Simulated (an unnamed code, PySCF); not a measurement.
# How long does CCSD(T) take for C5H5NO?

C5H5NO (SMILES N#CC1CCC1=O) has 12 atoms, and is taken here as neutral and with spin multiplicity 1. A run at the CCSD(T)/def2-SVP level (123 basis functions) needed 46 s in the unnamed code, on 2 threads of an Intel Xeon at 2.5 GHz (Skylake/Cascade Lake).

Neighbour distances: C–O 1.19 Å, C–N 1.14 Å, C–C 1.43 to 1.55 Å, C–H 1.09 Å. TDDFT calculations with polarisability, computed with PySCF 2.14.0 (with in-house routines). Settings: def2-SVPD (183 functions); density fitting. Each run used 1 thread of an Arm Neoverse V1.

| Method | Lowest singlet excitation (eV) | HOMO–LUMO gap (eV) | Notes |
| --- | --- | --- | --- |
| LDA | 3.98 | 3.73 | 6 singlets |
| PBE0 | 4.24 | 6.40 | 6 singlets and 2 triplets |

Another geometry was used too. Neighbour distances: C–O 1.19 Å, C–N 1.16 Å, C–C 1.45 to 1.57 Å, C–H 1.10 Å. Single points, computed with the unnamed code. Each one ran with 2 threads of an Intel Xeon at 2.5 GHz (Skylake/Cascade Lake).

| Method | Basis | Energy (hartree) | Correlation energy (hartree) | Wall time | Notes |
| --- | --- | --- | --- | --- | --- |
| MP2 | def2-TZVPP (287 functions) | −322.85387 | −1.20988 | 27 s | 7 frozen orbitals |
| CCSD(T) | def2-SVP (123 functions) | −322.34409 | −1.06930 | 46 s | 7 frozen orbitals |

No cost ratio is given, since the runs differ in settings.

Neighbour distances: C–O 1.19 Å, C–N 1.14 Å, C–C 1.43 to 1.55 Å, C–H 1.09 Å. Single point, run with the unnamed code. Settings: def2-SVP (123 functions); no search from other starts. r²SCAN-D4 took 4.8 s on 2 threads of an Intel Xeon at 2.5 GHz (Skylake/Cascade Lake). Result: energy −323.03765 hartree, HOMO–LUMO gap 4.35 eV.

The CCSD(T)/def2-SVP run was launched with `dft run input.yaml --threads 2 --pin off --max-ram 5220MiB --events-out events.jsonl --progress --plain --runs-dir runs`.

Each time is the wall time of a single run on a host shared with other jobs, which makes it rough. The unnamed code was a development build of December 2026, and later builds may differ in speed. Unless noted, its times include a search for a lower state from other starts. Results belong to these settings; their convergence is not shown here.
